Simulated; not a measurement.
# B8H14: results and run times by method

B8H14 has 22 atoms, and is taken here as neutral and with spin multiplicity 1. A run at the CCSD(T)/def2-SVP level (182 basis functions) finished in 81 s, on 4 threads of an Arm Neoverse V1, building on an earlier run.

Neighbour distances: B–B 1.71 to 1.83 Å, B–H 1.20 to 1.38 Å. Single points, computed with an electronic-structure code. Settings: no search from other starts. Hardware for each run: 4 threads of an Arm Neoverse V1.

| Method | Basis | Energy (hartree) | Correlation energy (hartree) | HOMO–LUMO gap (eV) | Dipole (D) | Wall time | Notes |
| --- | --- | --- | --- | --- | --- | --- | --- |
| BLYP-D4 | def2-TZVP (332 functions) | −207.05783 | – | 4.28 | – | 6.0 s | started from an earlier run |
| PBE-D4 | def2-TZVP (332 functions) | −206.84502 | – | 4.16 | 0.93 | 6.5 s | started from an earlier run; also forces |
| r²SCAN-D4 | def2-TZVP (332 functions) | −207.05177 | – | 4.73 | – | 10 s | started from an earlier run |
| HF | STO-3G (54 functions) | −202.90236 | – | 15.38 | – | 0.30 s |  |
| BHLYP-D4 | def2-TZVP (332 functions) | −207.07166 | – | 8.63 | – | 9.0 s | started from an earlier run |
| CAM-B3LYP-D4 | def2-TZVP (332 functions) | −207.02568 | – | 8.86 | – | 9.5 s | started from an earlier run |
| PBE0-D4 | def2-TZVP (332 functions) | −206.90942 | – | 6.33 | – | 8.0 s | started from an earlier run |
| MP2 | def2-TZVP (332 functions) | −206.42807 | −0.92392 | – | – | 9.5 s | 8 frozen orbitals; started from an earlier run |
| CCSD(T) | def2-SVP (182 functions) | −206.23420 | −0.94006 | – | – | 81 s | 8 frozen orbitals; started from an earlier run |

No ratio to PBE-D4/def2-TZVP is drawn for the higher levels, since the runs differ in settings.

The CCSD(T)/def2-SVP run was launched with `dft run in.yaml --threads 4 --pin off --events-out ev --progress --plain --max-ram 4787MiB`.

Each time is the wall time of a single run on a shared host, where other jobs can slow it. The program was a development build of December 2026, and later builds may differ in speed. Results belong to these settings; their convergence is not shown here.
